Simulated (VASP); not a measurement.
# How long does HSE06 take for RaSi3?

The system is a crystal of composition RaSi3. A run at the HSE06 level (4 atoms, 6×6×6 k mesh) finished in 27 min in VASP, with 4 MPI ranks on an Intel Xeon Platinum 8375C (Ice Lake).

Cell: 4 atoms, space group Pm-3m, edges of 4.622 Å, angles of 90°, 24.68 Å³ per atom. Single points, run with VASP 6.6.1. Settings: no spin polarisation.

| Method | Basis | k mesh | Gap (eV) | Pressure (GPa) | Wall time | Hardware | Notes |
| --- | --- | --- | --- | --- | --- | --- | --- |
| PBE | PAW (Ra_sv, Si), 500 eV | 8×8×8 | none | 0.0 | 37 s | 1 MPI rank, AMD EPYC (Zen 5) |  |
| r²SCAN | PAW (Ra_sv, Si), 550 eV | 8×8×8 | none | 1.0 | 2.3 min | 1 MPI rank, Intel Xeon |  |
| HSE06 | PAW (Ra_sv, Si), 400 eV | 6×6×6 | none | −1.0 | 27 min | 4 MPI ranks, Intel Xeon Platinum 8375C (Ice Lake) | also fields on a grid |

No ratio to PBE is drawn for r²SCAN or HSE06, since the runs differ in hardware and settings. The times of r²SCAN and HSE06 include a first step with PBE, which took 35 s and 9.6 s.

Each step of the HSE06 run was launched with `mpirun -np 4 vasp_std > vasp.out`.

Times are wall-clock times, each measured once on a shared host, where other jobs can slow it. Results belong to these settings; their convergence is not shown here.
